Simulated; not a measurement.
# GaSiH3F at 2 levels of theory: results, times and hardware

GaSiH3F (SMILES F[SiH2][GaH+]) has 6 atoms, and is taken here with a charge of +1 and with spin multiplicity 3, which need not be its ground state. A run at the PBE0/def2-TZVPD level (164 basis functions) needed 16 s, on 2 threads of an Arm Neoverse V2.

Neighbour distances: Ga–Si 2.47 Å, Si–F 1.61 Å, Ga–H 1.56 Å, Si–H 1.48 Å. Single point, computed with an electronic-structure code. Settings: def2-TZVPD (164 functions); unrestricted. PBE0 took 16 s on 2 threads of an Arm Neoverse V2. Result: energy −2315.19218 hartree.

Another geometry was used too. Neighbour distances: Ga–Si 2.55 Å, Si–F 1.60 Å, Ga–H 1.66 Å, Si–H 1.46 Å. Single point, computed with an electronic-structure code. Settings: def2-SVP (79 functions); unrestricted; no search from other starts. r²SCAN-D4 took 3.9 s on 2 threads of an Arm Neoverse V2. Result: energy −2315.10239 hartree.

The PBE0/def2-TZVPD run was launched with `dft run input.yaml --threads 2 --pin off --max-ram 4350MiB --events-out events.jsonl --progress --plain --runs-dir runs`.

Each time is the wall time of a single run on a host shared with other jobs, which makes it rough. The program was a development build of December 2026, and later builds may differ in speed. Unless noted, its times include a search for a lower state from other starts. Results belong to these settings; their convergence is not shown here.
